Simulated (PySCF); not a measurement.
# What BHandHLYP and PBE0 cost for C5H12OSi

C5H12OSi (SMILES O[SiH2]C1CCCC1) has 19 atoms, and is taken here as neutral and with spin multiplicity 1. A TDDFT calculation at the PBE0/def2-SVPD level (243 basis functions) finished in 42 s in PySCF, on 1 thread of an AMD EPYC 7B13 (Zen 3).

Neighbour distances include: Si–O 1.63 Å, Si–C 1.90 Å, C–C 1.52 to 1.55 Å, Si–H 1.46 to 1.47 Å. TDDFT calculations with polarisability, run with PySCF 2.14.0 (with in-house routines). Settings: density fitting.

| Method | Basis | Lowest singlet excitation (eV) | HOMO–LUMO gap (eV) | Wall time | Hardware | Notes |
| --- | --- | --- | --- | --- | --- | --- |
| BHandHLYP | STO-3G (51 functions) | 10.53 | 15.47 | 4.1 s | 1 thread, Arm Neoverse V2 | 3 singlets |
| PBE0 | def2-SVPD (243 functions) | 6.66 | 7.92 | 42 s | 1 thread, AMD EPYC 7B13 (Zen 3) | 6 singlets and 2 triplets; also fields on a grid |

No ratio is drawn from the two times, since the runs differ in hardware and settings.

Each time is the wall time of a single run on a host shared with other jobs, which makes it rough. Results belong to these settings; their convergence is not shown here.
